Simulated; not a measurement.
Timings for NiF: PBE, CCSDT(Q) and more

NiF has 2 atoms, and is taken here with a charge of +1 and with spin multiplicity 1. A run at the CCSDT(Q)/def2-TZVPP level (95 basis functions) took 30 s, on one NVIDIA H100 GPU and 2 threads of an AMD EPYC 7R13 (Zen 3). Every run below took under five minutes.

Neighbour distances: Ni–F 1.77 Å. Single points, computed with an electronic-structure code. Settings: def2-TZVPP (95 functions).

Method    Energy (hartree)  Correlation energy (hartree)  Wall time  Hardware                                            Notes
PBE       −1607.51863       –                             50 s       1 thread, AMD EPYC 7R13 (Zen 3)                     unrestricted
r²SCAN    −1607.79054       –                             89 s       1 thread, AMD EPYC 7R13 (Zen 3)                     unrestricted
HF        −1606.01449       –                             31 s       1 thread, AMD EPYC 7R13 (Zen 3)                     unrestricted
B3LYP     −1607.88672       –                             52 s       1 thread, AMD EPYC 7R13 (Zen 3)                     unrestricted
PBE0      −1607.50940       –                             40 s       1 thread, AMD EPYC 7R13 (Zen 3)                     unrestricted
ωB97M-V   −1607.73438       –                             93 s       1 thread, AMD EPYC 7R13 (Zen 3)                     unrestricted
B2PLYP    −1607.50055       –                             28 s       1 thread, AMD EPYC 7R13 (Zen 3)                     10 frozen orbitals; unrestricted
RPA@PBE   −1606.82335       −0.93982                      83 s       1 thread, AMD EPYC 7R13 (Zen 3)                     10 frozen orbitals; unrestricted
CCSD(T)   −1606.57503       −0.61645                      32 s       1 thread, AMD EPYC 7R13 (Zen 3)                     10 frozen orbitals
CCSDT(Q)  −1606.57976       −0.62118                      30 s       1 × NVIDIA H100 + 2 threads, AMD EPYC 7R13 (Zen 3)  10 frozen orbitals

No ratio to PBE is drawn for the higher levels, because of different hardware or settings or searches for a lower state. ⟨S²⟩ of the unrestricted determinant reaches 1.00, against 0.00 for a pure spin state. CCSDT(Q) lies 4.73 millihartree below CCSD(T). The T1 diagnostic reaches 0.072, so coupled cluster is less dependable here than usual.

The CCSDT(Q) run was launched with:
    dft run in.yaml --threads 2 --pin off --events-out ev --progress --plain --max-ram 24576MiB --backend cuda --devices 0, --max-vram 18GiB

Each time is the wall time of a single run on a shared host, where other jobs can slow it. Other jobs may have used the GPU too. The program was a development build of December 2026, and later builds may differ in speed. Unless noted, its times include a search for a lower state from other starts. Results belong to these settings; their convergence is not shown here.
